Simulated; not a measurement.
# C4H6F2O4Ti: results and run times by method

C4H6F2O4Ti has 17 atoms, and is taken here with a charge of −1 and with spin multiplicity 2. A run at the PBE0-D4/def2-TZVP level (391 basis functions) finished in 2.4 min, on 4 threads of an Arm Neoverse V2. Every run below took under five minutes.

Neighbour distances include: Ti–F 1.73 Å, Ti–O 1.96 to 2.19 Å, Ti–C 2.43 to 2.44 Å, C–O 1.25 to 1.29 Å. Single points, run with an electronic-structure code. Settings: def2-TZVP (391 functions); unrestricted; no search from other starts. Each one ran with 4 threads of an Arm Neoverse V2.
- PBE-D4 (started from an earlier run): 15 s; energy −1505.82490 hartree
- PBE0-D4: 2.4 min; energy −1505.83547 hartree

No cost ratio is given, since the runs differ in settings. The highest filled level lies above zero in at least one run, where the extra charge is then held only by the finite basis.

The PBE0-D4 run was launched with `dft run in.yaml --threads 4 --pin off --events-out ev --progress --plain --max-ram 6963MiB`.

Times are wall-clock times, each measured once on a shared host, where other jobs can slow it. The times of the program are those of a development build of December 2026. The results hold for the settings shown, and need not be converged.
